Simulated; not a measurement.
# How long does HSE06 take for W23Se47?

The system is a supercell of composition W23Se47 with a charge of −2 per cell. A run at the HSE06 level (70 atoms, 1×1×1 shifted k mesh) took 2.2 min, on one NVIDIA H100 GPU and 4 threads of an AMD EPYC 7R13 (Zen 3), building on an earlier run. Every run below took under five minutes.

Cell: 70 atoms, edges of 11.258, 11.258 and 12.826 Å, angles of 90°, 90° and 120°, 20.11 Å³ per atom. Single points with forces, computed with an electronic-structure code. Settings: spin-polarised; total moment held. Each run used one NVIDIA H100 GPU and 4 threads of an AMD EPYC 7R13 (Zen 3).

| Method | Basis | k mesh | Gap (eV) | Largest force (eV/Å) | Net moment (μB) | Wall time | Notes |
| --- | --- | --- | --- | --- | --- | --- | --- |
| PBE | PAW (an earlier set), 420 eV | 2×2×2 shifted | 0.13 | 0.161 | 2.00 | 41 s | started from an earlier run; also populations, field gradients and analysis of states |
| r²SCAN | PAW (an earlier set), 500 eV | 2×2×2 shifted | 0.32 | 0.524 | 2.00 | 25 s |  |
| HSE06 | PAW (an earlier set), 420 eV | 1×1×1 shifted | – | 0.644 | – | 2.2 min | started from an earlier run; also populations, field gradients and analysis of states |

No ratio to PBE is drawn for r²SCAN or HSE06, since the runs differ in settings. At one k point in this cell, the results of HSE06 may be off.

Times are wall-clock times, each measured once on a shared host, where other jobs can slow it. Other jobs may have used the GPU too. The program was a development build of December 2026, and later builds may differ in speed. With spin, its times can include a search for a lower state. Gaps lie between the cell's highest filled and lowest empty level on the k mesh. Results belong to these settings; their convergence is not shown here.
